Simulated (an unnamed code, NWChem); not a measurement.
# What BLYP and CCSD(T) cost for B2H3SOCl

B2H3SOCl (SMILES BSB(O)Cl) has 8 atoms, and is taken here as neutral and with spin multiplicity 1. A run at the CCSD(T)/def2-TZVPP level (219 basis functions) took 76 s in the unnamed code, on 2 threads of an Intel Xeon Platinum 8488C (Sapphire Rapids).

Neighbour distances include: B–Cl 1.75 Å, B–S 1.78 to 1.84 Å, B–O 1.35 Å, O–H 0.96 Å. Single points, run with the unnamed code. Each run used 2 threads of an Intel Xeon Platinum 8488C (Sapphire Rapids).

| Method | Basis | Energy (hartree) | Correlation energy (hartree) | HOMO–LUMO gap (eV) | Dipole (D) | Wall time | Notes |
| --- | --- | --- | --- | --- | --- | --- | --- |
| BLYP-D4 | def2-TZVPP (219 functions) | −985.29798 | – | 4.70 | – | 2.3 s |  |
| revPBE-D4 | def2-TZVPP (219 functions) | −985.15004 | – | 4.76 | – | 2.3 s |  |
| B97M-V | def2-TZVPP (219 functions) | −985.10984 | – | 5.35 | – | 7.0 s |  |
| r²SCAN-D4 | def2-TZVPP (219 functions) | −985.20259 | – | 5.29 | 1.55 | 5.0 s | also forces |
| HSE06-D4 | def2-TZVPP (219 functions) | −984.86945 | – | 6.03 | – | 5.5 s |  |
| LC-ωPBE | def2-TZVPP (219 functions) | −984.99644 | – | 11.72 | – | 2.6 s |  |
| PBE0-D4 | def2-TZVPP (219 functions) | −984.89183 | – | 6.81 | – | 3.1 s |  |
| B2PLYP | def2-TZVPP (219 functions) | −984.97270 | – | – | – | 6.0 s | 13 frozen orbitals |
| MP2 | def2-QZVPP (401 functions) | −984.11628 | −0.86508 | – | – | 18 s | 13 frozen orbitals |
| RPA@PBE | def2-TZVPP (219 functions) | −984.47786 | −1.31433 | – | – | 4.9 s | 13 frozen orbitals |
| CCSD(T) | def2-TZVPP (219 functions) | −984.10170 | −0.87994 | – | – | 76 s | 13 frozen orbitals |

With matching settings and hardware, B2PLYP/def2-TZVPP took about 2.6 times as long as BLYP-D4/def2-TZVPP, RPA@PBE/def2-TZVPP about 2.1 times and CCSD(T)/def2-TZVPP about 33 times. No ratio to BLYP-D4/def2-TZVPP is drawn for r²SCAN-D4/def2-TZVPP or MP2/def2-QZVPP, since the runs differ in settings.

Neighbour distances include: B–Cl 1.75 Å, B–S 1.78 to 1.84 Å, B–O 1.35 Å, O–H 0.96 Å. Single points with forces, run with NWChem 7.3.0. Hardware for each run: 1 thread of an Intel Xeon Platinum 8488C (Sapphire Rapids).

| Method | Basis | Energy (hartree) | Correlation energy (hartree) | Notes |
| --- | --- | --- | --- | --- |
| BLYP | def2-SVPD | −984.85414 | – |  |
| MP2 | 6-31G* (84 functions) | −983.67626 | −0.57595 | 13 frozen orbitals |

The CCSD(T)/def2-TZVPP run was launched with `dft run in.yaml --threads 2 --pin off --events-out ev --progress --plain --max-ram 4352MiB`.

Each time is the wall time of a single run on a shared host, where other jobs can slow it. The unnamed code was a development build of December 2026, and later builds may differ in speed. Unless noted, its times include a search for a lower state from other starts. The results hold for the settings shown, and need not be converged.
